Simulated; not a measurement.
# Ru5Al: results and run times by method

The system is a crystal of composition Ru5Al. A run at the r²SCAN level (6 atoms, 12×12×4 k mesh) finished in 18 s, on 1 thread of an Intel Xeon 6975P-C (Granite Rapids). Every run below took under five minutes.

Cell: 6 atoms, space group P-6m2, edges of 2.750, 2.750 and 12.673 Å, angles of 90°, 90° and 120°, 13.84 Å³ per atom. Single points with forces and stress, computed with an electronic-structure code. Settings: a 12×12×4 k mesh; no spin polarisation. Each run used 1 thread of an Intel Xeon 6975P-C (Granite Rapids).

| Method | Basis | Gap (eV) | Pressure (GPa) | Largest force (eV/Å) | Wall time | Notes |
| --- | --- | --- | --- | --- | --- | --- |
| PBE | PAW, 420 eV | none | 0.0 | 0.001 | 62 s | also bands on a path, DOS, Bader charges, populations and fields on a grid |
| r²SCAN | PAW, 500 eV | none | −5.8 | 0.110 | 18 s |  |

No ratio is drawn from the two times, since the runs differ in settings.

The r²SCAN run was launched with `dft run input.yaml --threads 1 --pin off --max-ram 2560MiB --backend cpu --events-out ev --progress --plain --runs-dir out`.

Times are wall-clock times, each measured once on a shared host, where other jobs can slow it. The program was a development build of December 2026, and later builds may differ in speed. Results belong to these settings; their convergence is not shown here.
